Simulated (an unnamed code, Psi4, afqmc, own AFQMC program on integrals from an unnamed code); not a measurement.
How long does CCSD(T) take for NHO?

NHO (SMILES N=O) has 3 atoms, and is taken here as neutral and with spin multiplicity 1. A run at the CCSD(T)/def2-TZVPPD level (94 basis functions) needed 6.6 s in the unnamed code, on 1 thread of an Arm Neoverse V2.

Neighbour distances: N–O 1.19 Å, N–H 1.06 Å. Single points, computed with the unnamed code.

Method    Basis                       Energy (hartree)  Correlation energy (hartree)  HOMO–LUMO gap (eV)  Wall time  Hardware                   Notes
BLYP      def2-TZVPPD (94 functions)  −130.51940        –                             1.24                2.7 s      1 thread, Arm Neoverse V2
PBE       def2-TZVPPD (94 functions)  −130.39808        –                             1.16                2.5 s      1 thread, Arm Neoverse V2
r²SCAN    def2-TZVPPD (94 functions)  −130.46095        –                             1.68                5.1 s      1 thread, Arm Neoverse V2
HF        def2-TZVPPD (94 functions)  −129.84560        –                             13.69               1.5 s      1 thread, Arm Neoverse V2
B3LYP     def2-TZVPPD (94 functions)  −130.53203        –                             3.73                2.8 s      1 thread, Arm Neoverse V2
HSE06     def2-TZVPPD (94 functions)  −130.38181        –                             3.48                2.9 s      1 thread, Arm Neoverse V2
PBE0      def2-TZVPPD (94 functions)  −130.38762        –                             4.29                2.8 s      1 thread, Arm Neoverse V2
PBE-QIDH  def2-TZVPPD (94 functions)  −130.36452        –                             –                   3.9 s      1 thread, Arm Neoverse V2  2 frozen orbitals
MP2       def2-TZVPPD (94 functions)  −130.27951        −0.43391                      –                   1.8 s      1 thread, Arm Neoverse V2  2 frozen orbitals
RPA@PBE   def2-TZVPPD (94 functions)  −130.49291        −0.67040                      –                   6.0 s      1 thread, Arm Neoverse V2  2 frozen orbitals
CCSD(T)   def2-TZVPPD (94 functions)  −130.30579        −0.46020                      –                   6.6 s      1 thread, Arm Neoverse V2  2 frozen orbitals
CCSDT     STO-3G (11 functions)       −128.20073        −0.14234                      –                   0.18 s     1 thread, Arm Neoverse V1  2 frozen orbitals
CCSDT(Q)  STO-3G (11 functions)       −128.20130        −0.14291                      –                   0.30 s     1 thread, Arm Neoverse V1  2 frozen orbitals
CCSDTQ    STO-3G (11 functions)       −128.20143        −0.14304                      –                   1.8 s      1 thread, Arm Neoverse V1  2 frozen orbitals
full CI   STO-3G (11 functions)       −128.20145        –                             –                   0.30 s     1 thread, Arm Neoverse V1  2 frozen orbitals

At the same numerical settings on the same kind of machine, r²SCAN/def2-TZVPPD took about 2.0 times as long as PBE/def2-TZVPPD, PBE0/def2-TZVPPD about 1.1 times and PBE-QIDH/def2-TZVPPD about 1.6 times. No ratio to PBE/def2-TZVPPD is drawn for some of the others, because of different hardware or settings or searches for a lower state. MP2/def2-TZVPPD gives 94 % of the correlation energy of CCSD(T)/def2-TZVPPD.

Neighbour distances at the start: N–O 1.19 Å, N–H 1.06 Å. Geometry optimisations, run with the unnamed code.

Method     Basis                      Energy (hartree)  Correlation energy (hartree)  Dipole (D)  Wall time  Hardware                                                Notes
PBE-D4     def2-TZVPP (76 functions)  −130.39765        –                             1.53        2.9 s      2 threads, Arm Neoverse V2
r²SCAN-D4  def2-TZVPP (76 functions)  −130.46013        –                             1.59        3.6 s      2 threads, Arm Neoverse V2
B3LYP-D4   def2-TZVPP (76 functions)  −130.53163        –                             1.68        2.7 s      2 threads, Arm Neoverse V2
B2PLYP     def2-TZVPP (76 functions)  −130.44324        –                             –           7.4 s      2 threads, Arm Neoverse V2                              2 frozen orbitals
MP2        def2-TZVPP (76 functions)  −130.27746        −0.43628                      –           21 s       1 thread, Intel Xeon at 2.5 GHz (Skylake/Cascade Lake)  2 frozen orbitals
CCSD(T)    cc-pV(T+d)Z                −130.29846        −0.46281                      –           24 s       2 threads, Intel Xeon at 2.7 GHz                        2 frozen orbitals

No ratio to PBE-D4/def2-TZVPP is drawn for the higher levels, because of different hardware or settings or possibly different numbers of steps.

Neighbour distances: N–O 1.19 Å, N–H 1.06 Å. Single points, computed with Psi4 1.11. Settings: def2-TZVPPD (94 functions). Each one ran with 1 thread of an Intel Xeon at 2.5 GHz (Skylake/Cascade Lake).

Method      Energy (hartree)  Correlation energy (hartree)  HOMO–LUMO gap (eV)  Dipole (D)  Notes
PBE         −130.39808        –                             1.16                1.49        also forces
M06-L       −130.51109        –                             1.75                1.45        also forces
HF          −129.84560        –                             13.69               1.92
CAM-B3LYP   −130.48395        –                             7.15                1.71        also forces
DSD-PBEP86  −130.33370        –                             –                   –           2 frozen orbitals; density fitting for correlation
MP2         −130.27951        −0.43391                      –                   –           2 frozen orbitals
MP3         −130.28001        −0.43441                      –                   –           2 frozen orbitals
CCSD(T)     −130.30579        −0.46020                      –                   –           2 frozen orbitals

MP2 gives 94 % of the correlation energy of CCSD(T).

Neighbour distances: N–O 1.19 Å, N–H 1.06 Å. Single point, computed with afqmc (an in-house AFQMC program). Settings: cc-pVDZ (33 functions); unrestricted; 12 correlated electrons; integrals made beforehand; AFQMC/HF (phaseless, with the HF trial state; statistical error 2.96 millihartree) on 1 thread of an Arm Neoverse V1. Result: energy −130.16924 hartree.

The CCSD(T)/def2-TZVPPD (unnamed code) run was launched with:
    dft run run.yaml --threads 1 --pin off --max-ram 3480MiB --events-out events.jsonl --progress --plain --runs-dir runs

Each time is the wall time of a single run on a shared host, where other jobs can slow it. The times of the unnamed code are those of a development build of December 2026. Unless noted, its times include a search for a lower state from other starts. The results hold for the settings shown, and need not be converged.
